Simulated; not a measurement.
# SiPHO2: results and run times by method

SiPHO2 (SMILES O=PO[SiH]) has 5 atoms, and is taken here as neutral and with spin multiplicity 3, which need not be its ground state. A run at the r²SCAN-D4/def2-SVP level (69 basis functions) needed 3.6 s, on 1 thread of an Arm Neoverse V2. Every run below took under ten seconds.

Neighbour distances: P–O 1.46 to 1.74 Å, Si–O 1.57 Å, Si–H 1.46 Å. Single points, run with an electronic-structure code. Settings: unrestricted. Each one ran with 1 thread of an Arm Neoverse V2.
- r²SCAN-D4 (def2-SVP, 69 functions; no search from other starts): 3.6 s; energy −781.40340 hartree
- HF (STO-3G, 29 functions): 0.95 s; energy −770.63983 hartree

No ratio is drawn from the two times, since the runs differ in settings. ⟨S²⟩ of the unrestricted determinant reaches 2.46, against 2.00 for a pure spin state.

The r²SCAN-D4/def2-SVP run was launched with `dft run input.yaml --threads 1 --pin off --max-ram 2610MiB --events-out events.jsonl --progress --plain --runs-dir runs`.

Times are wall-clock times, each measured once on a shared host, where other jobs can slow it. The times of the program are those of a development build of December 2026. Unless noted, its times include a search for a lower state from other starts. Results belong to these settings; their convergence is not shown here.
